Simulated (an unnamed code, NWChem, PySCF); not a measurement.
Timings for SnH2: PBE, full CI and more

SnH2 has 3 atoms, and is taken here as neutral and with spin multiplicity 1. A run at the full CI/def2-TZVP level (62 basis functions) finished in 20 s in the unnamed code, on one NVIDIA H100 GPU and 2 threads of an AMD EPYC 7R13 (Zen 3).

Neighbour distances: Sn–H 1.72 Å. Single points, computed with the unnamed code. Settings: core potential.

Method         Basis                       Energy (hartree)  Correlation energy (hartree)  Wall time  Hardware                                            Notes
PBE            def2-TZVP (62 functions)    −215.43068        –                             1.9 s      1 thread, AMD EPYC 7R13 (Zen 3)                     unrestricted
r²SCAN         def2-TZVP (62 functions)    −215.51446        –                             5.5 s      1 thread, AMD EPYC 7R13 (Zen 3)                     unrestricted
HF             def2-TZVP (62 functions)    −214.46415        –                             0.80 s     1 thread, AMD EPYC 7R13 (Zen 3)                     unrestricted
B3LYP          def2-TZVP (62 functions)    −215.52063        –                             1.8 s      1 thread, AMD EPYC 7R13 (Zen 3)                     unrestricted
PBE0           def2-TZVP (62 functions)    −215.44069        –                             3.3 s      1 thread, AMD EPYC 7R13 (Zen 3)                     unrestricted
ωB97M-V        def2-TZVP (62 functions)    −215.38277        –                             8.0 s      1 thread, AMD EPYC 7R13 (Zen 3)                     unrestricted
B2PLYP         def2-TZVP (62 functions)    −215.15438        –                             3.9 s      1 thread, AMD EPYC 7R13 (Zen 3)                     9 frozen orbitals; unrestricted
RPA@PBE        def2-TZVP (62 functions)    −214.63986        −0.19999                      3.7 s      1 thread, AMD EPYC 7R13 (Zen 3)                     9 frozen orbitals; unrestricted
MRCISD+Q(2,5)  def2-SVP (36 functions)     −214.55203        –                             1.4 s      1 thread, Arm Neoverse V1                           frozen core
CCSD(T)        def2-TZVP (62 functions)    −214.57327        −0.11478                      0.97 s     1 thread, AMD EPYC 7R13 (Zen 3)                     9 frozen orbitals
CCSD(T)        def2-QZVPP (142 functions)  −214.58662        −0.12597                      11 s       1 thread, Arm Neoverse N1                           9 frozen orbitals
CCSDT          def2-mTZVP (42 functions)   −214.54159        −0.09111                      4.6 s      1 thread, Arm Neoverse V1                           9 frozen orbitals; also forces
CCSDT(Q)       def2-TZVP (62 functions)    −214.57399        −0.11550                      6.0 s      1 thread, AMD EPYC 7R13 (Zen 3)                     9 frozen orbitals
CCSDTQ         def2-TZVP (62 functions)    −214.57402        −0.11552                      8.5 s      1 × NVIDIA H100 + 2 threads, AMD EPYC 7R13 (Zen 3)  9 frozen orbitals
full CI        def2-TZVP (62 functions)    −214.57402        –                             20 s       1 × NVIDIA H100 + 2 threads, AMD EPYC 7R13 (Zen 3)  9 frozen orbitals

No ratio to PBE/def2-TZVP is drawn for the higher levels, because of different hardware or settings or searches for a lower state. ⟨S²⟩ of the unrestricted determinant reaches 0.53, against 0.00 for a pure spin state. CCSDTQ/def2-TZVP lies 0.75 millihartree below CCSD(T)/def2-TZVP.

Another geometry was used too. Neighbour distances: Sn–H 1.80 Å. Single points, computed with PySCF 2.14.0. Settings: STO-3G (29 functions). Hardware for each run: 1 thread of an AMD EPYC 9R45 (Zen 5).

Method    Energy (hartree)  Correlation energy (hartree)  HOMO–LUMO gap (eV)  Dipole (D)  Notes
PBE       −5965.81104       –                             1.71                0.11
r²SCAN    −5966.60810       –                             2.08                0.05
B3LYP     −5966.43131       –                             3.28                0.01
B2PLYP    −5965.95036       –                             –                   –           18 frozen orbitals
MP2       −5964.40578       −0.03312                      –                   –           18 frozen orbitals
CISD      −5964.42385       −0.05119                      –                   –           18 frozen orbitals
CCSD(T)   −5964.42612       −0.05347                      –                   –           18 frozen orbitals
CCSDT(Q)  −5964.42624       −0.05359                      –                   –           18 frozen orbitals

No ratio to PBE is drawn for the higher levels, because of a very short run. CCSDT(Q) lies 0.12 millihartree below CCSD(T).

The starting geometry is the same as just above. Geometry optimisations, computed with the unnamed code. Settings: def2-TZVP (62 functions); core potential.

Method     Energy (hartree)  Correlation energy (hartree)  HOMO–LUMO gap (eV)  Dipole (D)  Wall time  Hardware                    Notes
r²SCAN-D4  −215.53208        –                             2.33                0.74        2.8 s      4 threads, Arm Neoverse V1  no search from other starts
PBE0-D4    −215.45896        –                             –                   0.72        7.5 s      1 thread, Arm Neoverse N1
CCSD(T)    −214.80183        −0.32642                      –                   –           24 s       1 thread, Arm Neoverse V2

No ratio to r²SCAN-D4 is drawn for PBE0-D4 or CCSD(T), since the runs differ in hardware and settings.

The geometry is the same as at the start just above. Single points, run with NWChem 7.3.0. Settings: core potential. Each one ran with 1 thread of an AMD EPYC 9R45 (Zen 5).

Method   Basis                     Energy (hartree)  Correlation energy (hartree)  HOMO–LUMO gap (eV)  Dipole (D)  Notes
PBE0     def2-SVPD (48 functions)  −215.45019        –                             3.72                0.89        also forces
MP2      def2-TZVP (62 functions)  −214.78348        −0.30930                      –                   –           4 frozen orbitals; also forces
CCSD(T)  def2-SVPD (48 functions)  −214.60317        −0.13614                      –                   –           4 frozen orbitals

No ratio to PBE0/def2-SVPD is drawn for MP2/def2-TZVP or CCSD(T)/def2-SVPD, since the runs differ in settings.

The full CI/def2-TZVP run was launched with:
    dft run in.yaml --threads 2 --pin off --events-out ev --progress --plain --max-ram 31488MiB --backend cuda --devices 0, --max-vram 37GiB

Each time is the wall time of a single run on a shared host, where other jobs can slow it. Other jobs may have used the GPU too. The unnamed code was a development build of December 2026, and later builds may differ in speed. Unless noted, its times include a search for a lower state from other starts. The results hold for the settings shown, and need not be converged.
